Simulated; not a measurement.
# How long does CCSD(T) take for C2HGeN?

C2HGeN (SMILES C#C[N+]#[Ge-]) has 5 atoms, and is taken here as neutral and with spin multiplicity 1. A run at the CCSD(T)/def2-TZVPP level (155 basis functions) needed 19 s, on 1 thread of an Arm Neoverse V1. Every run below took under a minute.

Neighbour distances: Ge–N 1.69 Å, C–N 1.29 Å, C–C 1.22 Å, C–H 1.06 Å. Single points, computed with an electronic-structure code. Each one ran with 1 thread of an Arm Neoverse V1.

| Method | Basis | Energy (hartree) | Correlation energy (hartree) | HOMO–LUMO gap (eV) | Dipole (D) | Wall time | Notes |
| --- | --- | --- | --- | --- | --- | --- | --- |
| PBE0 | def2-TZVPD (174 functions) | −2208.11660 | – | 4.38 | 2.21 | 8.1 s | also forces |
| CCSD(T) | def2-TZVPP (155 functions) | −2206.86190 | −0.76988 | – | – | 19 s | 12 frozen orbitals |

No cost ratio is given, since the runs differ in settings.

Another geometry was used too. Neighbour distances: Ge–N 1.65 Å, C–N 1.29 Å, C–C 1.21 Å, C–H 1.05 Å. Single point, run with an electronic-structure code. Settings: def2-SVP (79 functions); no search from other starts. r²SCAN-D4 took 2.0 s on 1 thread of an Arm Neoverse V1. Result: energy −2208.04757 hartree.

The CCSD(T)/def2-TZVPP run was launched with `dft run input.yaml --threads 1 --pin off --max-ram 2610MiB --events-out events.jsonl --progress --plain --runs-dir runs`.

Each time is the wall time of a single run on a host shared with other jobs, which makes it rough. The times of the program are those of a development build of December 2026. Unless noted, its times include a search for a lower state from other starts. Results belong to these settings; their convergence is not shown here.
